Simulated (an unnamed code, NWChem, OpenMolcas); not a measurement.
# How long does CCSD(T) take for C2H6FIn?

C2H6FIn (SMILES C[CH](F)[InH2]) has 10 atoms, and is taken here as neutral and with spin multiplicity 3, which need not be its ground state. A run at the CCSD(T)/def2-SVP level (98 basis functions) took 4.2 min in the unnamed code, on 1 thread of an Arm Neoverse V2.

Neighbour distances include: In–C 2.20 Å, C–F 1.41 Å, C–C 1.50 Å, In–H 1.73 Å. Single points, computed with the unnamed code. Settings: def2-SVP (98 functions); unrestricted; core potential. Each run used 1 thread of an Arm Neoverse V2.

| Method | Energy (hartree) | Correlation energy (hartree) | Wall time | Notes |
| --- | --- | --- | --- | --- |
| BLYP | −369.36457 | – | 15 s |  |
| PBE | −369.26660 | – | 16 s |  |
| r²SCAN | −369.45131 | – | 35 s |  |
| HF | −367.53837 | – | 11 s |  |
| HSE06 | −369.26397 | – | 26 s |  |
| PBE0 | −369.27416 | – | 25 s |  |
| ωB97M-V | −369.32282 | – | 3.4 min |  |
| PBE-QIDH | −368.91548 | – | 34 s | 7 frozen orbitals |
| MP2 | −368.09024 | −0.55187 | 11 s | 7 frozen orbitals |
| RPA@PBE | −368.43152 | −0.95363 | 39 s | 7 frozen orbitals |
| CCSD(T) | −368.15926 | −0.62089 | 4.2 min | 7 frozen orbitals |

No ratio to PBE is drawn for the higher levels, because of different settings or searches for a lower state. MP2 gives 89 % of the correlation energy of CCSD(T).

The geometry is the same as above. Single points, computed with OpenMolcas 26.06. Settings: def2-SVP (98 functions); unrestricted; core potential. Hardware for each run: 1 thread of an AMD EPYC 7R43 (Zen 3).

| Method | Energy (hartree) | Dipole (D) |
| --- | --- | --- |
| PBE | −369.26660 | 4.03 |
| r²SCAN | −369.45122 | 4.19 |
| HF | −367.53837 | 4.86 |
| B3LYP | −369.53909 | 4.16 |

The geometry is the same as above. Single points, run with NWChem 7.3.0. Settings: def2-SVP (98 functions); unrestricted; core potential. Hardware for each run: 1 thread of an Intel Xeon 6975P-C (Granite Rapids).

| Method | Energy (hartree) | Correlation energy (hartree) | Dipole (D) | Notes |
| --- | --- | --- | --- | --- |
| SVWN5 | −367.76749 | – | 3.96 |  |
| HF | −367.53837 | – | 4.86 |  |
| PBE0 | −369.27416 | – | 4.22 |  |
| MP2 | −368.09024 | −0.55187 | – | 7 frozen orbitals |

The CCSD(T) run was launched with `dft run in.yaml --threads 1 --pin off --max-ram 3480MiB --events-out events.jsonl --progress --plain --runs-dir runs`.

Each time is the wall time of a single run on a host shared with other jobs, which makes it rough. The unnamed code was a development build of December 2026, and later builds may differ in speed. Unless noted, its times include a search for a lower state from other starts. The results hold for the settings shown, and need not be converged.
